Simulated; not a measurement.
What PBE and B3LYP cost for C2H6Bi

C2H6Bi (SMILES [CH3][Bi+][CH3]) has 9 atoms, and is taken here with a charge of +1 and with spin multiplicity 1. A geometry optimisation at the B3LYP-D4/def2-TZVPP level (196 basis functions) finished in 23 s, on 4 threads of an AMD EPYC 9R14 (Zen 4). Every run below took under five minutes.

Neighbour distances at the start: C–Bi 2.25 Å, C–H 1.11 to 1.12 Å. Geometry optimisations, computed with an electronic-structure code. Settings: core potential.

Method     Basis                       Energy (hartree)  Wall time  Hardware
PBE-D4     def2-SVP (84 functions)     −294.01192        42 s       2 threads, AMD EPYC (Zen 3)
r²SCAN-D4  def2-TZVPP (196 functions)  −294.24632        19 s       4 threads, AMD EPYC 9R14 (Zen 4)
HF         def2-SVP (84 functions)     −292.44598        2.2 min    2 threads, AMD EPYC (Zen 3)
B3LYP-D4   def2-TZVPP (196 functions)  −294.28941        23 s       4 threads, AMD EPYC 9R14 (Zen 4)
PBE0-D4    def2-TZVPP (196 functions)  −294.10285        29 s       4 threads, Arm Neoverse V1

No ratio to PBE-D4/def2-SVP is drawn for r²SCAN-D4/def2-TZVPP, B3LYP-D4/def2-TZVPP or PBE0-D4/def2-TZVPP, since the runs differ in hardware and settings.

The B3LYP-D4/def2-TZVPP run was launched with:
    dft run input.yaml --threads 4 --pin off --max-ram 10240MiB --backend cpu --events-out ev --progress --plain --runs-dir out

Each time is the wall time of a single run on a host shared with other jobs, which makes it rough. The times of the program are those of a development build of December 2026. Unless noted, its times include a search for a lower state from other starts. Results belong to these settings; their convergence is not shown here.
